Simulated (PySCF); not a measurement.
# How long does r²SCAN take for TmH2O2?

TmH2O2 has 5 atoms, and is taken here with a charge of +1 and with spin multiplicity 1. A run at the r²SCAN level (71 basis functions) needed 3.6 s in PySCF, on 2 threads of an Arm Neoverse V1, building on an earlier run.

Neighbour distances: Tm–O 1.92 Å, O–H 0.96 Å. Single points with forces, computed with PySCF 2.14.0. Settings: Tm lcecp-1-SVP with ECP58, O def2-SVP, H def2-SVP (71 functions); density fitting; 12 f electrons in the core, outside the multiplicity; started from an earlier run. Each one ran with 2 threads of an Arm Neoverse V1.

| Method | Energy (hartree) | HOMO–LUMO gap (eV) | Wall time |
| --- | --- | --- | --- |
| r²SCAN | −190.18971 | 5.03 | 3.6 s |
| HF | −189.07597 | 12.77 | 1.2 s |

No ratio is drawn from the two times, because of a start from an earlier run.

The r²SCAN run was launched with `OMP_NUM_THREADS=2 python run.py`.

Each time is the wall time of a single run on a host shared with other jobs, which makes it rough. Results belong to these settings; their convergence is not shown here.
